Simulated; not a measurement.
What PBEsol and B2GP-PLYP cost for C3H8BN

C3H8BN has 13 atoms, and is taken here with a charge of −1 and with spin multiplicity 2. A run at the B2GP-PLYP/x2c-TZVPPall level (267 basis functions) finished in 6.0 s, on 4 threads of an Intel Xeon Platinum 8488C (Sapphire Rapids). Every run below took under five minutes.

Neighbour distances include: C–N 1.39 to 1.45 Å, B–N 1.40 Å, C–C 1.33 Å, C–H 1.08 to 1.09 Å. Single point, run with an electronic-structure code. Settings: x2c-TZVPPall (267 functions); unrestricted; density fitting. B2GP-PLYP (5 frozen orbitals) took 6.0 s on 4 threads of an Intel Xeon Platinum 8488C (Sapphire Rapids). Result: energy −198.61942 hartree.

Another geometry was used too. Neighbour distances include: C–N 1.40 to 1.47 Å, B–N 1.37 Å, C–C 1.32 Å, C–H 0.96 to 1.17 Å. The geometry need not be a minimum. Single point with forces, computed with an electronic-structure code. Settings: aug-pcseg-2 (414 functions); unrestricted. PBEsol took 2.6 min on 4 threads of an Intel Xeon Platinum 8488C (Sapphire Rapids). Result: energy −197.56629 hartree.

The B2GP-PLYP/x2c-TZVPPall run was launched with:
    dft run in.yaml --threads 4 --pin off --events-out ev --progress --plain --max-ram 10444MiB

Each time is the wall time of a single run on a host shared with other jobs, which makes it rough. The times of the program are those of a development build of December 2026. Unless noted, its times include a search for a lower state from other starts. The results hold for the settings shown, and need not be converged.
